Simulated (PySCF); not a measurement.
# How long does PBE0 take for C3H6FO2?

C3H6FO2 has 12 atoms, and is taken here with a charge of −1 and with spin multiplicity 1. A run at the PBE0-D3(BJ)/pcseg-1 level (114 basis functions) needed 12 s in PySCF, on 1 thread of an Intel Xeon at 2.5 GHz. Every run below took under a minute.

Neighbour distances: C–F 1.46 Å, C–O 1.26 to 1.69 Å, C–C 1.53 Å, C–H 1.10 to 1.13 Å. Single points, computed with PySCF 2.14.0 (with in-house routines). Settings: density fitting. Hardware for each run: 1 thread of an Intel Xeon at 2.5 GHz.

| Method | Basis | Energy (hartree) | HOMO–LUMO gap (eV) | Wall time | Notes |
| --- | --- | --- | --- | --- | --- |
| M06-2X | ma-def2-SVP (138 functions) | −367.90893 | 8.28 | 33 s | continuum solvent, dichloromethane |
| PBE0-D3(BJ) | pcseg-1 (114 functions) | −367.82520 | 7.61 | 12 s | continuum solvent, toluene |

No ratio is drawn from the two times, since the runs differ in settings.

Times are wall-clock times, each measured once on a host shared with other jobs, which makes it rough. The results hold for the settings shown, and need not be converged.
